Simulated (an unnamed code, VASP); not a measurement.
# The cost of calculations on Ge32H

The system is a supercell of composition Ge32H. A run at the PBE0 level (33 atoms, 1×1×1 k mesh) took 37 min in VASP, with 4 MPI ranks on an Intel Xeon Platinum 8375C (Ice Lake).

Cell: 33 atoms, edges of 9.824 Å, angles of 109.5°, 22.12 Å³ per atom. Single points with forces, stress and populations, computed with VASP 6.6.1. Settings: plane waves to 410 eV with PAW (Ge_d, H); a 1×1×1 k mesh; spin-polarised; total moment held.
- PBE: 13 min with 1 MPI rank on an AMD EPYC (Zen 5); pressure 4.1 GPa, largest force 0.018 eV/Å, net moment 1.00 μB
- PBE0 (PRECFOCK = Fast): 37 min with 4 MPI ranks on an Intel Xeon Platinum 8375C (Ice Lake); pressure −0.2 GPa, largest force 0.338 eV/Å, net moment 1.00 μB

No cost ratio is given, since the runs differ in hardware and settings. The time of PBE0 includes a first step with PBE, which took 4.0 min.

Cell: 33 atoms, edges of 9.824 Å, angles of 109.5°, 22.12 Å³ per atom. Its atoms' positions may differ from those above. Single points with forces, run with the unnamed code. Settings: spin-polarised; total moment held. Each one ran with 8 threads of an Intel Xeon Platinum 8259CL (Cascade Lake).
- PBE (plane waves to 420 eV with PAW (an earlier set); 2×2×2 shifted mesh): no gap, largest force 0.185 eV/Å, net moment 1.00 μB
- r²SCAN (plane waves to 500 eV with PAW (an earlier set); 1×1×1 shifted mesh): gap 0.56 eV, largest force 0.048 eV/Å, net moment 1.00 μB

Each step of the PBE0 run was launched with `mpirun -np 4 vasp_gam > vasp.out`.

Each time is the wall time of a single run on a shared host, where other jobs can slow it. Gaps lie between the cell's highest filled and lowest empty level on the k mesh. The 1×1×1 mesh is coarse, and a denser one would cost more. The results hold for the settings shown, and need not be converged.
